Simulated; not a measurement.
# How long does PBE0 take for CH5AlBe?

CH5AlBe (SMILES [BeH][CH2][AlH2]) has 8 atoms, and is taken here as neutral and with spin multiplicity 3, which need not be its ground state. A run at the PBE0/def2-TZVPD level (147 basis functions) took 8.7 s, on 2 threads of an Intel Xeon Platinum 8259CL (Cascade Lake). Every run below took under ten seconds.

Neighbour distances include: Al–C 1.94 Å, Be–C 1.66 Å, Al–H 1.58 Å, C–H 1.10 Å. Single point, computed with an electronic-structure code. Settings: def2-TZVPD (147 functions); unrestricted. PBE0 took 8.7 s on 2 threads of an Intel Xeon Platinum 8259CL (Cascade Lake). Result: energy −297.91281 hartree.

Another geometry was used too. Neighbour distances include: Al–C 1.97 Å, Be–C 1.70 Å, Al–H 1.55 to 1.56 Å, C–H 1.10 Å. Single point, run with an electronic-structure code. Settings: def2-SVP (66 functions); unrestricted; no search from other starts. r²SCAN-D4 took 1.8 s on 2 threads of an Intel Xeon Platinum 8259CL (Cascade Lake). Result: energy −297.91468 hartree.

The PBE0/def2-TZVPD run was launched with `dft run input.yaml --threads 2 --pin off --max-ram 4350MiB --events-out events.jsonl --progress --plain --runs-dir runs`.

Times are wall-clock times, each measured once on a host shared with other jobs, which makes it rough. The program was a development build of December 2026, and later builds may differ in speed. Unless noted, its times include a search for a lower state from other starts. The results hold for the settings shown, and need not be converged.
